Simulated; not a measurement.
# LaRu4P12: results and run times by method

The system is a crystal of composition LaRu4P12. A relaxation of cell and atoms at the r²SCAN level (17 atoms, 6×6×6 k mesh) needed 50 s, on 8 threads of an Intel Xeon Platinum 8375C (Ice Lake). Every run below took under five minutes.

Starting cell: 17 atoms, space group Im-3, edges of 6.997 Å, angles of 109.5°, 15.51 Å³ per atom. Relaxations of cell and atoms, run with an electronic-structure code. Settings: a 6×6×6 k mesh; no spin polarisation.
- PBE (plane waves to 420 eV with PAW): 3.7 min on 1 thread of an Arm Neoverse N1; relaxed volume 15.68 Å³/atom, no gap
- r²SCAN (plane waves to 500 eV with PAW): 50 s on 8 threads of an Intel Xeon Platinum 8375C (Ice Lake); relaxed volume 15.54 Å³/atom, no gap

No ratio is drawn from the two times, since the runs differ in hardware and settings.

The r²SCAN run was launched with `dft run input.yaml --threads 8 --pin off --max-ram 22528MiB --backend cpu --events-out ev --progress --plain --runs-dir out`.

Times are wall-clock times, each measured once on a host shared with other jobs, which makes it rough. The times of the program are those of a development build of December 2026. The results hold for the settings shown, and need not be converged.
